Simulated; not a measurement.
How long does r²SCAN take for CuSi2HCl?

CuSi2HCl has 5 atoms, and is taken here with a charge of +1 and with spin multiplicity 1. A run at the r²SCAN-D4/def2-SVP level (90 basis functions) took 2.6 s, on 2 threads of an Intel Xeon Platinum 8259CL (Cascade Lake). Every run below took under ten seconds.

Neighbour distances: Cu–Si 2.31 Å, Si–Cl 1.96 Å, Si–Si 2.22 Å, Cu–H 1.56 Å. Single points, computed with an electronic-structure code. Each one ran with 2 threads of an Intel Xeon Platinum 8259CL (Cascade Lake).

Method     Basis                    Energy (hartree)  Wall time  Notes
r²SCAN-D4  def2-SVP (90 functions)  −2679.24731       2.6 s      no search from other starts
HF         STO-3G (46 functions)    −2646.37130       5.4 s

No ratio is drawn from the two times, since the runs differ in settings.

The r²SCAN-D4/def2-SVP run was launched with:
    dft run input.yaml --threads 2 --pin off --max-ram 4350MiB --events-out events.jsonl --progress --plain --runs-dir runs

Each time is the wall time of a single run on a shared host, where other jobs can slow it. The times of the program are those of a development build of December 2026. Unless noted, its times include a search for a lower state from other starts. Results belong to these settings; their convergence is not shown here.
